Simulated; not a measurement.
# C5H4BNO: results and run times by method

C5H4BNO (SMILES N#CC1=CC(O)=CB1) has 12 atoms, and is taken here as neutral and with spin multiplicity 1. A run at the r²SCAN-D4/def2-SVP level (132 basis functions) took 9.7 s, on 2 threads of an Intel Xeon at 2.5 GHz (Skylake/Cascade Lake). Every run below took under ten seconds.

Neighbour distances include: C–O 1.34 Å, C–N 1.15 Å, C–C 1.34 to 1.48 Å, B–C 1.53 to 1.62 Å. Single points, run with an electronic-structure code. Each run used 2 threads of an Intel Xeon at 2.5 GHz (Skylake/Cascade Lake).

| Method | Basis | Energy (hartree) | HOMO–LUMO gap (eV) | Wall time | Notes |
| --- | --- | --- | --- | --- | --- |
| r²SCAN-D4 | def2-SVP (132 functions) | −347.23676 | 1.74 | 9.7 s | no search from other starts |
| HF | STO-3G (44 functions) | −341.21732 | – | 2.6 s |  |

No cost ratio is given, since the runs differ in settings. A busy host probably lengthened the run of HF/STO-3G.

The r²SCAN-D4/def2-SVP run was launched with `dft run input.yaml --threads 2 --pin off --max-ram 5220MiB --events-out events.jsonl --progress --plain --runs-dir runs`.

Each time is the wall time of a single run on a shared host, where other jobs can slow it. The times of the program are those of a development build of December 2026. Unless noted, its times include a search for a lower state from other starts. The results hold for the settings shown, and need not be converged.
